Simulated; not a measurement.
# The cost of calculations on Ga33As32

The system is a supercell of composition Ga33As32 with a charge of +2 per cell. A run at the HSE06 level (65 atoms, 1×1×1 shifted k mesh) took 2.2 min, on one NVIDIA GB300 GPU and 8 threads of an Arm Neoverse V2. Every run below took under five minutes.

Cell: 65 atoms, edges of 11.320 Å, angles of 90°, 22.32 Å³ per atom. Single point with forces, populations and analysis of states, computed with an electronic-structure code. Settings: plane waves to 420 eV with PAW; a 1×1×1 shifted k mesh; spin-polarised; symmetry off. HSE06 took 2.2 min on one NVIDIA GB300 GPU and 8 threads of an Arm Neoverse V2. Result: largest force 0.082 eV/Å.

At one k point in this cell, the results of HSE06 may be off.

Starting cell: 65 atoms, edges of 11.320 Å, angles of 90°, 22.32 Å³ per atom. Its atoms' positions may differ from those above. Relaxation of the atoms, computed with an electronic-structure code. Further output: populations. Settings: plane waves to 420 eV with PAW; a 1×1×1 shifted k mesh; spin-polarised; symmetry off. PBEsol took 25 s on one NVIDIA H100 GPU and 11 threads of an AMD EPYC 7R13 (Zen 3). Result: gap 0.06 eV, net moment 0.91 μB.

The HSE06 run was launched with `dft run in.yaml --threads 8 --pin off --max-ram 118750MiB --runs-dir r --events-out ev --progress --plain --backend cuda --devices 0,`.

Times are wall-clock times, each measured once on a host shared with other jobs, which makes it rough. Other jobs may have used the GPU too. The times of the program are those of a development build of December 2026. With spin, its times can include a search for a lower state. Gaps lie between the cell's highest filled and lowest empty level on the k mesh. The results hold for the settings shown, and need not be converged.
